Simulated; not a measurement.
# C4H5N: results and run times by method

C4H5N (SMILES C#CC(=C)N) has 10 atoms, and is taken here as neutral and with spin multiplicity 1. A run at the CCSD(T)/def2-SVP level (95 basis functions) needed 6.6 s, on 2 threads of an Intel Xeon at 2.7 GHz. Every run below took under ten seconds.

Neighbour distances: C–N 1.39 Å, C–C 1.21 to 1.44 Å, N–H 1.01 Å, C–H 1.07 to 1.09 Å. Single points, run with an electronic-structure code. Each one ran with 2 threads of an Intel Xeon at 2.7 GHz.

| Method | Basis | Energy (hartree) | Correlation energy (hartree) | Wall time | Notes |
| --- | --- | --- | --- | --- | --- |
| MP2 | def2-TZVPP (225 functions) | −209.65708 | −0.83495 | 5.7 s | 5 frozen orbitals |
| CCSD(T) | def2-SVP (95 functions) | −209.33520 | −0.75058 | 6.6 s | 5 frozen orbitals |

No cost ratio is given, since the runs differ in settings.

Another geometry was used too. Neighbour distances: C–N 1.39 Å, C–C 1.20 to 1.42 Å, N–H 1.01 Å, C–H 1.05 to 1.08 Å. Single point, run with an electronic-structure code. Settings: def2-SVP (95 functions); no search from other starts. r²SCAN-D4 took 1.2 s on 2 threads of an Intel Xeon at 2.7 GHz. Result: energy −209.80626 hartree, HOMO–LUMO gap 4.12 eV.

The CCSD(T)/def2-SVP run was launched with `dft run input.yaml --threads 2 --pin off --max-ram 5220MiB --events-out events.jsonl --progress --plain --runs-dir runs`.

Each time is the wall time of a single run on a shared host, where other jobs can slow it. The program was a development build of December 2026, and later builds may differ in speed. Unless noted, its times include a search for a lower state from other starts. Results belong to these settings; their convergence is not shown here.
